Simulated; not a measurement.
# What r²SCAN and CCSD(T) cost for CH3CuN

CH3CuN has 6 atoms, and is taken here as neutral and with spin multiplicity 2. A run at the CCSD(T)/def2-SVP level (74 basis functions) needed 26 s, on 1 thread of an Intel Xeon 6975P-C (Granite Rapids). Every run below took under five minutes.

Neighbour distances: Cu–C 1.83 Å, C–N 1.28 Å, Cu–H 1.54 Å, N–H 1.03 Å. Single points, run with an electronic-structure code. Settings: unrestricted. Hardware for each run: 1 thread of an Intel Xeon 6975P-C (Granite Rapids).
- MP2 (def2-TZVPP, 168 functions; 7 frozen orbitals): 60 s; energy −1734.16843 hartree, correlation energy −1.24519 hartree
- CCSD(T) (def2-SVP, 74 functions; 7 frozen orbitals): 26 s; energy −1733.28462 hartree, correlation energy −0.70446 hartree

No cost ratio is given, since the runs differ in settings.

Another geometry was used too. Neighbour distances: Cu–C 1.87 Å, C–N 1.28 Å, Cu–H 1.53 Å, N–H 1.02 to 1.03 Å. Single point, computed with an electronic-structure code. Settings: def2-SVP (74 functions); unrestricted; no search from other starts. r²SCAN-D4 took 1.9 s on 1 thread of an Intel Xeon 6975P-C (Granite Rapids). Result: energy −1734.70579 hartree.

The CCSD(T)/def2-SVP run was launched with `dft run input.yaml --threads 1 --pin off --max-ram 2610MiB --events-out events.jsonl --progress --plain --runs-dir runs`.

Each time is the wall time of a single run on a shared host, where other jobs can slow it. The program was a development build of December 2026, and later builds may differ in speed. Unless noted, its times include a search for a lower state from other starts. The results hold for the settings shown, and need not be converged.
